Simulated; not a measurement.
What r²SCAN and CCSD(T) cost for C3H5AlF2

C3H5AlF2 (SMILES C=[C](C)[Al]([F])[F]) has 11 atoms, and is taken here as neutral and with spin multiplicity 1. A run at the CCSD(T)/def2-SVP level (113 basis functions) took 15 s, on 2 threads of an Arm Neoverse V2. Every run below took under a minute.

Neighbour distances: Al–F 1.66 Å, Al–C 1.93 Å, C–C 1.35 to 1.51 Å, C–H 1.10 Å. Single points, computed with an electronic-structure code. Each run used 2 threads of an Arm Neoverse V2.

Method   Basis                       Energy (hartree)  Correlation energy (hartree)  Wall time  Notes
MP2      def2-TZVPP (267 functions)  −558.67113        −1.07077                      7.2 s      10 frozen orbitals
CCSD(T)  def2-SVP (113 functions)    −558.02875        −0.90043                      15 s       10 frozen orbitals

No cost ratio is given, since the runs differ in settings.

Another geometry was used too. Neighbour distances: Al–F 1.65 Å, Al–C 1.97 Å, C–C 1.33 to 1.50 Å, C–H 1.08 to 1.09 Å. Single point, run with an electronic-structure code. Settings: def2-SVP (113 functions); no search from other starts. r²SCAN-D4 took 2.4 s on 2 threads of an Arm Neoverse V2. Result: energy −559.07221 hartree.

The CCSD(T)/def2-SVP run was launched with:
    dft run input.yaml --threads 2 --pin off --max-ram 4350MiB --events-out events.jsonl --progress --plain --runs-dir runs

Each time is the wall time of a single run on a shared host, where other jobs can slow it. The program was a development build of December 2026, and later builds may differ in speed. Unless noted, its times include a search for a lower state from other starts. The results hold for the settings shown, and need not be converged.
